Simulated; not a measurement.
# How long does r²SCAN take for GaGeSbO?

GaGeSbO (SMILES [Ga][O][Ge]#[Sb]) has 4 atoms, and is taken here as neutral and with spin multiplicity 1. A run at the r²SCAN-D4/def2-SVP level (104 basis functions) needed 7.5 s, on 1 thread of an AMD EPYC 7R43 (Zen 3). Every run below took under a minute.

Neighbour distances: Ge–Sb 2.57 Å, Ge–O 1.82 Å, Ga–O 1.78 Å. Single points, run with an electronic-structure code. Each run used 1 thread of an AMD EPYC 7R43 (Zen 3).
- r²SCAN-D4 (def2-SVP, 104 functions; no search from other starts; core potential): 7.5 s; energy −4316.83337 hartree, HOMO–LUMO gap 0.48 eV
- HF (STO-3G, 68 functions): 38 s; energy −10277.77632 hartree

No cost ratio is given, since the runs differ in settings.

The r²SCAN-D4/def2-SVP run was launched with `dft run input.yaml --threads 1 --pin off --max-ram 2610MiB --events-out events.jsonl --progress --plain --runs-dir runs`.

Times are wall-clock times, each measured once on a shared host, where other jobs can slow it. The times of the program are those of a development build of December 2026. Unless noted, its times include a search for a lower state from other starts. Results belong to these settings; their convergence is not shown here.
